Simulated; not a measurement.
Timings for C4H8BClSi: r²SCAN, CCSD(T) and more

C4H8BClSi (SMILES ClC1=C[SiH2]BCC1) has 15 atoms, and is taken here as neutral and with spin multiplicity 1. A run at the CCSD(T)/def2-SVP level (146 basis functions) finished in 25 s, on 4 threads of an Arm Neoverse V1. Every run below took under a minute.

Neighbour distances include: C–Cl 1.75 Å, Si–C 1.87 Å, B–Si 2.01 Å, C–C 1.34 to 1.53 Å. Single points, run with an electronic-structure code. Hardware for each run: 4 threads of an Arm Neoverse V1.

Method   Basis                       Energy (hartree)  Correlation energy (hartree)  Wall time  Notes
MP2      def2-TZVPP (351 functions)  −930.35585        −1.06105                      11 s       15 frozen orbitals
CCSD(T)  def2-SVP (146 functions)    −929.79835        −0.95945                      25 s       15 frozen orbitals

No ratio is drawn from the two times, since the runs differ in settings.

Another geometry was used too. Neighbour distances include: C–Cl 1.75 Å, Si–C 1.89 Å, B–Si 1.96 Å, C–C 1.32 to 1.54 Å. Single point, run with an electronic-structure code. Settings: def2-SVP (146 functions); no search from other starts. r²SCAN-D4 took 2.2 s on 4 threads of an Arm Neoverse V1. Result: energy −931.20428 hartree.

The CCSD(T)/def2-SVP run was launched with:
    dft run input.yaml --threads 4 --pin off --max-ram 7830MiB --events-out events.jsonl --progress --plain --runs-dir runs

Times are wall-clock times, each measured once on a host shared with other jobs, which makes it rough. The times of the program are those of a development build of December 2026. Unless noted, its times include a search for a lower state from other starts. The results hold for the settings shown, and need not be converged.
